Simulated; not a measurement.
# How long does PBE0 take for CH4O3SW?

CH4O3SW has 10 atoms, and is taken here with a charge of −1 and with spin multiplicity 2. A run at the PBE0/def2-SVPD level (183 basis functions) took 12 s, on 2 threads of an Arm Neoverse V1. Every run below took under a minute.

Neighbour distances include: W–S 2.14 Å, W–O 1.70 to 1.88 Å, C–O 1.41 Å, O–H 0.96 Å. Single point with forces, run with an electronic-structure code. Settings: def2-mTZVP (161 functions); unrestricted; core potential. BHLYP-D3(BJ)-ATM took 26 s on 4 threads of an Arm Neoverse V1. Result: energy −731.46662 hartree.

Another geometry was used too. Neighbour distances include: W–S 2.14 Å, W–O 1.70 to 1.88 Å, C–O 1.40 Å, O–H 0.96 Å. Single point, run with an electronic-structure code. Settings: def2-SVPD (183 functions); unrestricted; no search from other starts; core potential. PBE0 took 12 s on 2 threads of an Arm Neoverse V1. Result: energy −730.92045 hartree.

The PBE0/def2-SVPD run was launched with `dft run input.yaml --threads 2 --pin off --max-ram 6090MiB --events-out events.jsonl --progress --plain --runs-dir runs`.

Each time is the wall time of a single run on a host shared with other jobs, which makes it rough. The program was a development build of December 2026, and later builds may differ in speed. Unless noted, its times include a search for a lower state from other starts. Results belong to these settings; their convergence is not shown here.
